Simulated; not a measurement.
Li5Al5 at 8 levels of theory: results, times and hardware

Li5Al5 has 10 atoms, and is taken here with a charge of +1 and with spin multiplicity 2. A run at the CCSD(T)/def2-SVP level (135 basis functions) needed 38 s, on 4 threads of an Arm Neoverse V2, building on an earlier run.

Neighbour distances: Al–Al 2.54 to 2.85 Å, Li–Al 2.66 to 3.00 Å. Single points, run with an electronic-structure code. Settings: unrestricted; no search from other starts. Each run used 4 threads of an Arm Neoverse V2.

Method     Basis                      Energy (hartree)  Correlation energy (hartree)  Wall time  Notes
LDA        def2-TZVP (255 functions)  −1243.81428       –                             4.5 s      started from an earlier run
PBE-D4     def2-TZVP (255 functions)  −1248.93195       –                             24 s       started from an earlier run; also forces
r²SCAN-D4  def2-TZVP (255 functions)  −1249.54177       –                             54 s       started from an earlier run
HF         STO-3G (70 functions)      −1231.81390       –                             0.90 s
PBE0-D4    def2-TZVP (255 functions)  −1249.04649       –                             58 s       started from an earlier run
PBE-QIDH   def2-TZVP (255 functions)  −1248.58784       –                             28 s       25 frozen orbitals; started from an earlier run
MP2        def2-TZVP (255 functions)  −1247.29093       −0.57685                      13 s       25 frozen orbitals; started from an earlier run
CCSD(T)    def2-SVP (135 functions)   −1246.71124       −0.44854                      38 s       25 frozen orbitals; started from an earlier run

No ratio to PBE-D4/def2-TZVP is drawn for the higher levels, since the runs differ in settings. ⟨S²⟩ of the unrestricted determinant reaches 2.03, against 0.75 for a pure spin state. The T1 diagnostic reaches 0.067, so coupled cluster is less dependable here than usual.

The CCSD(T)/def2-SVP run was launched with:
    dft run in.yaml --threads 4 --pin off --events-out ev --progress --plain --max-ram 4787MiB

Each time is the wall time of a single run on a shared host, where other jobs can slow it. The program was a development build of December 2026, and later builds may differ in speed. The results hold for the settings shown, and need not be converged.
